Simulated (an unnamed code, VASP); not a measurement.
# Al15GeO24 at 3 levels of theory: results, times and hardware

The system is a supercell of composition Al15GeO24 with a charge of −1 per cell. A run at the HSE06 level (40 atoms, 1×1×1 shifted k mesh) needed 12 s in the unnamed code, on one NVIDIA H100 GPU and 2 threads of an AMD EPYC 7R13 (Zen 3), building on an earlier run.

Cell: 40 atoms, edges of 5.181, 10.361 and 10.361 Å, angles of 55.3°, 8.76 Å³ per atom. Single points with forces, run with the unnamed code. Settings: a 1×1×1 shifted k mesh; no spin polarisation. Each one ran with one NVIDIA H100 GPU and 2 threads of an AMD EPYC 7R13 (Zen 3).

| Method | Basis | Gap (eV) | Largest force (eV/Å) | Wall time | Notes |
| --- | --- | --- | --- | --- | --- |
| PBE | PAW (an earlier set), 550 eV | 3.63 | 0.010 | 2.0 s |  |
| r²SCAN | PAW (an earlier set), 500 eV | 3.97 | 0.146 | 3.4 s |  |
| HSE06 | PAW (an earlier set), 420 eV | 4.84 | 0.176 | 12 s | started from an earlier run; also populations and analysis of states |

No ratio to PBE is drawn for r²SCAN or HSE06, since the runs differ in settings. At one k point in this cell, the results of HSE06 may be off.

The cell is the same as above. Single points with forces and stress, computed with VASP 6.6.1. Settings: plane waves to 520 eV with PAW (Al, Ge_d, O); a 1×1×1 shifted k mesh; no spin polarisation.

| Method | Largest force (eV/Å) | Hardware | Notes |
| --- | --- | --- | --- |
| PBE | 0.018 | 1 MPI rank, Intel Xeon Platinum 8488C (Sapphire Rapids) |  |
| r²SCAN | 0.148 | 1 MPI rank, Intel Xeon Platinum 8488C (Sapphire Rapids) | also fields on a grid |
| HSE06 | 0.168 | 1 MPI rank, Intel Xeon Platinum 8259CL (Cascade Lake) | PRECFOCK = Fast |

Each step of the HSE06 (VASP) run was launched with `mpirun -np 1 vasp_std > vasp.out`.

Each time is the wall time of a single run on a host shared with other jobs, which makes it rough. Other jobs may have used the GPU too. The times of the unnamed code are those of a development build of December 2026. Gaps lie between the cell's highest filled and lowest empty level on the k mesh. The 1×1×1 mesh is coarse, and a denser one would cost more. The results hold for the settings shown, and need not be converged.
